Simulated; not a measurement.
# Timings for Mg2BeS5: PBE and r²SCAN

The system is a crystal of composition Mg2BeS5. A run at the r²SCAN level (8 atoms, 10×10×10 k mesh) needed 89 s, on 1 thread of an Intel Xeon 6975P-C (Granite Rapids). Every run below took under five minutes.

Cell: 8 atoms, space group Fmm2, edges of 11.378, 3.556 and 11.371 Å, angles of 81.1°, 18° and 80.9°, 17.53 Å³ per atom. Single points with forces and stress, computed with an electronic-structure code. Settings: a 10×10×10 k mesh; no spin polarisation. Each run used 1 thread of an Intel Xeon 6975P-C (Granite Rapids).
- PBE (plane waves to 420 eV with PAW; also bands on a path, DOS, Bader charges and populations): 2.9 min; no gap, pressure 0.0 GPa, largest force 0.001 eV/Å
- r²SCAN (plane waves to 500 eV with PAW): 89 s; no gap, pressure −0.8 GPa, largest force 0.103 eV/Å

No cost ratio is given, since the runs differ in settings.

The r²SCAN run was launched with `dft run input.yaml --threads 1 --pin off --max-ram 2560MiB --backend cpu --events-out ev --progress --plain --runs-dir out`.

Each time is the wall time of a single run on a host shared with other jobs, which makes it rough. The times of the program are those of a development build of December 2026. The results hold for the settings shown, and need not be converged.
